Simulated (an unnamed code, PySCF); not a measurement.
# What CCSD(T) cost for C8H7N

C8H7N (SMILES C#Cc1cccc(N)c1) has 16 atoms, and is taken here as neutral and with spin multiplicity 1. A run at the CCSD(T)/def2-SVP level (161 basis functions) took 93 s in the unnamed code, on 2 threads of an Arm Neoverse V2.

Neighbour distances: C–N 1.38 Å, C–C 1.21 to 1.43 Å, N–H 1.01 Å, C–H 1.07 to 1.09 Å. NMR calculations, computed with PySCF 2.14.0 (with in-house routines). Settings: pcSseg-1 (188 functions); density fitting. Each run used 1 thread of an Intel Xeon at 2.7 GHz.
- OPBE: mean C shielding 73.2 ppm, mean H shielding 26.05 ppm, HOMO–LUMO gap 3.46 eV
- PBE0 (continuum solvent, chloroform; also field gradients and fields on a grid): mean C shielding 65.0 ppm, mean H shielding 25.74 ppm, HOMO–LUMO gap 5.11 eV

Another geometry was used too. Neighbour distances: C–N 1.39 Å, C–C 1.21 to 1.43 Å, N–H 1.01 Å, C–H 1.07 to 1.09 Å. Single points, run with the unnamed code. Each one ran with 2 threads of an Arm Neoverse V2.
- MP2 (def2-TZVPP, 377 functions; 9 frozen orbitals): 20 s; energy −362.99113 hartree, correlation energy −1.45201 hartree
- CCSD(T) (def2-SVP, 161 functions; 9 frozen orbitals): 93 s; energy −362.43844 hartree, correlation energy −1.29744 hartree

No cost ratio is given, since the runs differ in settings.

Another geometry was used too. Neighbour distances: C–N 1.38 Å, C–C 1.20 to 1.42 Å, N–H 1.01 Å, C–H 1.05 to 1.08 Å. Single point, computed with the unnamed code. Settings: def2-SVP (161 functions); no search from other starts. r²SCAN-D4 took 3.6 s on 2 threads of an Arm Neoverse V2. Result: energy −363.27457 hartree, HOMO–LUMO gap 3.73 eV.

The CCSD(T)/def2-SVP run was launched with `dft run input.yaml --threads 2 --pin off --max-ram 5220MiB --events-out events.jsonl --progress --plain --runs-dir runs`.

Each time is the wall time of a single run on a shared host, where other jobs can slow it. The unnamed code was a development build of December 2026, and later builds may differ in speed. Unless noted, its times include a search for a lower state from other starts. Results belong to these settings; their convergence is not shown here.
